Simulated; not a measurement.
# Timings for CH3NSi2: PBE, CCSD(T) and more

CH3NSi2 has 7 atoms, and is taken here as neutral and with spin multiplicity 1. A run at the CCSD(T)/def2-TZVPP level (188 basis functions) finished in 43 s, on 2 threads of an Arm Neoverse V1. Every run below took under a minute.

Neighbour distances include: Si–Si 2.51 Å, Si–N 1.59 Å, Si–C 1.73 to 1.78 Å, Si–H 1.63 to 1.77 Å. Single points, run with an electronic-structure code. Settings: def2-TZVPP (188 functions). Each run used 2 threads of an Arm Neoverse V1.

| Method | Energy (hartree) | Correlation energy (hartree) | HOMO–LUMO gap (eV) | Wall time | Notes |
| --- | --- | --- | --- | --- | --- |
| PBE-D4 | −673.21686 | – | – | 2.3 s |  |
| r²SCAN-D4 | −673.51149 | – | – | 4.6 s |  |
| B3LYP-D4 | −673.66662 | – | – | 2.8 s |  |
| PBE0-D4 | −673.26475 | – | 5.12 | 3.1 s |  |
| ωB97M-V | −673.54493 | – | – | 9.5 s |  |
| CCSD(T) | −672.52782 | −0.64811 | – | 43 s | 12 frozen orbitals |

On like hardware and at like settings, r²SCAN-D4 took about 2.0 times as long as PBE-D4, ωB97M-V about 4.2 times and CCSD(T) about 19 times.

The CCSD(T) run was launched with `dft run in.yaml --threads 2 --pin off --events-out ev --progress --plain --max-ram 4352MiB`.

Each time is the wall time of a single run on a shared host, where other jobs can slow it. The program was a development build of December 2026, and later builds may differ in speed. Unless noted, its times include a search for a lower state from other starts. Results belong to these settings; their convergence is not shown here.
